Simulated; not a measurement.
# How long does PBE0 take for TaSe2?

TaSe2 has 3 atoms, and is taken here with a charge of −1 and with spin multiplicity 3, which need not be its ground state. A run at the PBE0-D4/def2-TZVPD level (157 basis functions) finished in 29 s, on 4 threads of an Arm Neoverse V1.

Neighbour distances: Ta–Se 2.46 to 2.47 Å, Se–Se 2.36 Å. Single points, computed with an electronic-structure code. Settings: def2-TZVPD (157 functions); unrestricted; no search from other starts; core potential. Each one ran with 4 threads of an Arm Neoverse V1.
- PBE-D4 (started from an earlier run): 15 s; energy −4859.46006 hartree
- r²SCAN-D4 (started from an earlier run): 35 s; energy −4860.14887 hartree
- PBE0-D4: 29 s; energy −4859.56527 hartree

No ratio to PBE-D4 is drawn for r²SCAN-D4 or PBE0-D4, because of different settings or a start from an earlier run. The highest filled level lies above zero in at least one run, where the extra charge is then held only by the finite basis. ⟨S²⟩ of the unrestricted determinant reaches 2.68, against 2.00 for a pure spin state.

The PBE0-D4 run was launched with `dft run in.yaml --threads 4 --pin off --events-out ev --progress --plain --max-ram 3916MiB`.

Times are wall-clock times, each measured once on a shared host, where other jobs can slow it. The times of the program are those of a development build of December 2026. Results belong to these settings; their convergence is not shown here.
